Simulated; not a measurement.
# CH6BFSi at 3 levels of theory: results, times and hardware

CH6BFSi (SMILES CB[SiH2]F) has 10 atoms, and is taken here as neutral and with spin multiplicity 1. A geometry optimisation at the PBE0-D4/def2-SVP level (90 basis functions) took 25 s, on 2 threads of an Intel Xeon Platinum 8488C (Sapphire Rapids). Every run below took under a minute.

Neighbour distances at the start include: Si–F 1.76 Å, B–Si 1.91 Å, B–C 1.53 Å, Si–H 1.47 Å. Geometry optimisations, computed with an electronic-structure code. Settings: def2-SVP (90 functions).
- PBE-D4: 14 s on 2 threads of an Intel Xeon Platinum 8488C (Sapphire Rapids); energy −455.35638 hartree, dipole 1.73 D
- r²SCAN-D4: 19 s on 2 threads of an Intel Xeon 6975P-C (Granite Rapids); energy −455.59332 hartree, dipole 1.73 D
- PBE0-D4: 25 s on 2 threads of an Intel Xeon Platinum 8488C (Sapphire Rapids); energy −455.40640 hartree, dipole 1.78 D

No ratio to PBE-D4 is drawn for r²SCAN-D4 or PBE0-D4, because of different hardware or settings or possibly different numbers of steps.

The PBE0-D4 run was launched with `dft run input.yaml --threads 2 --pin off --max-ram 3072MiB --backend cpu --events-out ev --progress --plain --runs-dir out`.

Times are wall-clock times, each measured once on a shared host, where other jobs can slow it. The times of the program are those of a development build of December 2026. Unless noted, its times include a search for a lower state from other starts. The results hold for the settings shown, and need not be converged.
